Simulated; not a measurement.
LiBeBSi: results and run times by method

LiBeBSi has 4 atoms, and is taken here as neutral and with spin multiplicity 1. A run at the r²SCAN-D4/def2-SVP level (50 basis functions) needed 2.3 s, on 1 thread of an Intel Xeon at 2.5 GHz (Skylake/Cascade Lake). Every run below took under ten seconds.

Neighbour distances: B–Si 1.84 Å, Li–Si 2.48 Å, Be–B 1.64 Å, Li–B 2.17 Å. Single points, run with an electronic-structure code. Each run used 1 thread of an Intel Xeon at 2.5 GHz (Skylake/Cascade Lake).

Method     Basis                    Energy (hartree)  Wall time  Notes
r²SCAN-D4  def2-SVP (50 functions)  −336.25745        2.3 s      no search from other starts
HF         STO-3G (24 functions)    −331.52576        0.55 s

No cost ratio is given, since the runs differ in settings.

The r²SCAN-D4/def2-SVP run was launched with:
    dft run input.yaml --threads 1 --pin off --max-ram 2610MiB --events-out events.jsonl --progress --plain --runs-dir runs

Each time is the wall time of a single run on a host shared with other jobs, which makes it rough. The program was a development build of December 2026, and later builds may differ in speed. Unless noted, its times include a search for a lower state from other starts. The results hold for the settings shown, and need not be converged.
